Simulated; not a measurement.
# Timings for SiHF2: PBE, CCSD(T) and more

SiHF2 (SMILES F[SiH-]F) has 4 atoms, and is taken here with a charge of −1 and with spin multiplicity 1. A run at the CCSD(T)/def2-TZVPPD level (145 basis functions) finished in 5.5 s, on 2 threads of an Arm Neoverse V2. Every run below took under ten seconds.

Neighbour distances: Si–F 1.68 Å, Si–H 1.57 Å. Single points, run with an electronic-structure code. Settings: def2-TZVPPD (145 functions). Each run used 2 threads of an Arm Neoverse V2.

| Method | Energy (hartree) | Correlation energy (hartree) | HOMO–LUMO gap (eV) | Wall time | Notes |
| --- | --- | --- | --- | --- | --- |
| PBE-D4 | −489.67630 | – | – | 0.85 s |  |
| r²SCAN-D4 | −489.90166 | – | – | 1.8 s |  |
| B3LYP-D4 | −490.04260 | – | – | 1.2 s |  |
| PBE0-D4 | −489.69799 | – | 4.58 | 1.1 s |  |
| ωB97M-V | −489.94742 | – | – | 4.0 s |  |
| CCSD(T) | −489.27287 | −0.67062 | – | 5.5 s | 7 frozen orbitals |

With matching settings and hardware, ωB97M-V took about 2.3 times as long as r²SCAN-D4, and CCSD(T) about 3.1 times. The highest filled level lies above zero in at least one run, where the extra charge is then held only by the finite basis.

The CCSD(T) run was launched with `dft run in.yaml --threads 2 --pin off --events-out ev --progress --plain --max-ram 4352MiB`.

Each time is the wall time of a single run on a shared host, where other jobs can slow it. The times of the program are those of a development build of December 2026. Unless noted, its times include a search for a lower state from other starts. The results hold for the settings shown, and need not be converged.
